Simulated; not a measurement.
The cost of calculations on CH6NOSn

CH6NOSn (SMILES C[O][SnH][NH2]) has 10 atoms, and is taken here as neutral and with spin multiplicity 2. A run at the CCSD(T)/def2-TZVPP level (227 basis functions) took 8.5 s, on one NVIDIA H100 GPU and 2 threads of an AMD EPYC 7R13 (Zen 3).

Neighbour distances include: Sn–O 1.98 Å, Sn–N 2.04 Å, C–O 1.40 Å, Sn–H 1.75 Å. Single points, run with an electronic-structure code. Settings: unrestricted; core potential.

Method     Basis                       Energy (hartree)  Correlation energy (hartree)  Dipole (D)  Wall time  Hardware                                            Notes
PBE-D4     def2-TZVPP (227 functions)  −385.84394        –                             1.28        6.0 s      2 threads, AMD EPYC 7R13 (Zen 3)                    also forces
r²SCAN-D4  def2-TZVPP (227 functions)  −386.03405        –                             1.41        11 s       2 threads, AMD EPYC 7R13 (Zen 3)                    also forces
B3LYP-D4   def2-TZVPP (227 functions)  −386.13430        –                             1.53        11 s       2 threads, AMD EPYC 7R13 (Zen 3)                    also forces
PBE0-D4    def2-TZVPP (227 functions)  −385.85653        –                             –           9.0 s      2 threads, AMD EPYC 7R13 (Zen 3)
ωB97M-V    def2-TZVPP (227 functions)  −385.91816        –                             1.72        24 s       2 threads, AMD EPYC 7R13 (Zen 3)                    also forces
B2PLYP     def2-TZVPP (227 functions)  −385.70097        –                             –           19 s       2 threads, AMD EPYC 7R13 (Zen 3)                    7 frozen orbitals
MP2        def2-QZVPP (433 functions)  −385.28839        −1.20191                      –           6.0 s      1 × NVIDIA H100 + 2 threads, AMD EPYC 7R13 (Zen 3)  7 frozen orbitals
CCSD(T)    def2-TZVPP (227 functions)  −385.07419        −0.99889                      –           8.5 s      1 × NVIDIA H100 + 2 threads, AMD EPYC 7R13 (Zen 3)  7 frozen orbitals

No ratio to PBE-D4/def2-TZVPP is drawn for the higher levels, because of different hardware or settings or searches for a lower state.

Neighbour distances at the start include: Sn–O 2.10 Å, Sn–N 2.11 Å, C–O 1.38 Å, Sn–H 1.95 Å. Geometry optimisation, run with an electronic-structure code. Settings: def2-TZVP (179 functions); unrestricted; core potential. PBE0-D4 took 30 s on one NVIDIA H100 GPU and 2 threads of an AMD EPYC 7R13 (Zen 3). Result: energy −385.85348 hartree, dipole 1.57 D.

The CCSD(T)/def2-TZVPP run was launched with:
    dft run in.yaml --threads 2 --pin off --events-out ev --progress --plain --max-ram 22528MiB --backend cuda --devices 0, --max-vram 18GiB

Times are wall-clock times, each measured once on a shared host, where other jobs can slow it. Other jobs may have used the GPU too. The program was a development build of December 2026, and later builds may differ in speed. Unless noted, its times include a search for a lower state from other starts. The results hold for the settings shown, and need not be converged.
